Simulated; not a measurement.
# Timings for CGaOSi: HF and r²SCAN

CGaOSi (SMILES [C]#[Si][O][Ga]) has 4 atoms, and is taken here as neutral and with spin multiplicity 2. A run at the r²SCAN-D4/def2-SVP level (78 basis functions) needed 6.0 s, on 1 thread of an Intel Xeon Platinum 8375C (Ice Lake). Every run below took under ten seconds.

Neighbour distances: Ga–O 1.84 Å, Si–O 1.60 Å, Si–C 1.71 Å. Single points, run with an electronic-structure code. Settings: unrestricted. Each one ran with 1 thread of an Intel Xeon Platinum 8375C (Ice Lake).
- r²SCAN-D4 (def2-SVP, 78 functions; no search from other starts): 6.0 s; energy −2327.00612 hartree
- HF (STO-3G, 37 functions): 9.6 s; energy −2297.60718 hartree

No cost ratio is given, since the runs differ in settings. ⟨S²⟩ of the unrestricted determinant reaches 3.47, against 0.75 for a pure spin state.

The r²SCAN-D4/def2-SVP run was launched with `dft run input.yaml --threads 1 --pin off --max-ram 2610MiB --events-out events.jsonl --progress --plain --runs-dir runs`.

Times are wall-clock times, each measured once on a shared host, where other jobs can slow it. The times of the program are those of a development build of December 2026. Unless noted, its times include a search for a lower state from other starts. Results belong to these settings; their convergence is not shown here.
